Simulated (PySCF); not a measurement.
# What BP86 and CCSD(T) cost for BPH3Br

BPH3Br (SMILES PBBr) has 6 atoms, and is taken here as neutral and with spin multiplicity 1. A run at the CCSD(T)/6-31G* level (70 basis functions) needed 20 s in PySCF, on 1 thread of an Intel Xeon Platinum 8488C (Sapphire Rapids). Every run below took under a minute.

Neighbour distances: B–Br 1.87 Å, B–P 1.87 Å, P–H 1.38 Å, B–H 1.17 Å. Single points, run with PySCF 2.14.0. Settings: 6-31G* (70 functions). Each run used 1 thread of an Intel Xeon Platinum 8488C (Sapphire Rapids).
- BP86: 18 s; energy −2942.15317 hartree, HOMO–LUMO gap 3.77 eV, dipole 1.12 D
- CCSD(T) (15 frozen orbitals): 20 s; energy −2939.73992 hartree, correlation energy −0.46969 hartree

No ratio is drawn from the two times, since the runs differ in settings.

The CCSD(T) run was launched with `OMP_NUM_THREADS=1 python run.py`.

Times are wall-clock times, each measured once on a host shared with other jobs, which makes it rough. The results hold for the settings shown, and need not be converged.
